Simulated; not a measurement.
Timings for AsF3: PBE and r²SCAN

The system is a crystal of composition AsF3. A relaxation of the atoms at the r²SCAN level (16 atoms, 4×5×4 k mesh) needed 4.0 min, on 4 threads of an Arm Neoverse N1.

Starting cell: 16 atoms, space group Pna2_1, edges of 6.763, 5.068 and 7.151 Å, angles of 90°, 15.32 Å³ per atom. Relaxations of the atoms, computed with an electronic-structure code. Further output: populations, fields on a grid and field gradients. Settings: a 4×5×4 k mesh; no spin polarisation. Each one ran with 4 threads of an Arm Neoverse N1.

Method  Basis        Gap (eV)  Wall time
PBE     PAW, 420 eV  5.21      1.7 min
r²SCAN  PAW, 500 eV  5.84      4.0 min

No cost ratio is given, since the runs differ in settings.

The r²SCAN run was launched with:
    dft run input.yaml --threads 4 --pin off --max-ram 8192MiB --backend cpu --events-out ev --progress --plain --runs-dir out

Times are wall-clock times, each measured once on a shared host, where other jobs can slow it. The program was a development build of December 2026, and later builds may differ in speed. Gaps are read on the k mesh, which can miss the band edges. Results belong to these settings; their convergence is not shown here.
